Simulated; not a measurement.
# The cost of calculations on CH3OSSi

CH3OSSi has 7 atoms, and is taken here with a charge of +1 and with spin multiplicity 1. A run at the CCSD(T)/def2-TZVPP level (188 basis functions) needed 59 s, on 2 threads of an Arm Neoverse V1. Every run below took under a minute.

Neighbour distances include: S–O 1.79 Å, Si–C 1.71 Å, C–O 1.21 Å, S–H 1.35 Å. Single points, run with an electronic-structure code. Settings: def2-TZVPP (188 functions). Hardware for each run: 2 threads of an Arm Neoverse V1.

| Method | Energy (hartree) | Correlation energy (hartree) | HOMO–LUMO gap (eV) | Wall time | Notes |
| --- | --- | --- | --- | --- | --- |
| PBE-D4 | −802.02717 | – | – | 2.3 s |  |
| r²SCAN-D4 | −802.34616 | – | – | 4.9 s |  |
| B3LYP-D4 | −802.50895 | – | – | 3.5 s |  |
| PBE0-D4 | −802.06946 | – | 3.95 | 3.5 s |  |
| ωB97M-V | −802.37603 | – | – | 11 s |  |
| CCSD(T) | −801.32128 | −0.72531 | – | 59 s | 12 frozen orbitals |

With matching settings and hardware, r²SCAN-D4 took about 2.1 times as long as PBE-D4, ωB97M-V about 4.6 times and CCSD(T) about 25 times.

The CCSD(T) run was launched with `dft run in.yaml --threads 2 --pin off --events-out ev --progress --plain --max-ram 4352MiB`.

Times are wall-clock times, each measured once on a host shared with other jobs, which makes it rough. The program was a development build of December 2026, and later builds may differ in speed. Unless noted, its times include a search for a lower state from other starts. The results hold for the settings shown, and need not be converged.
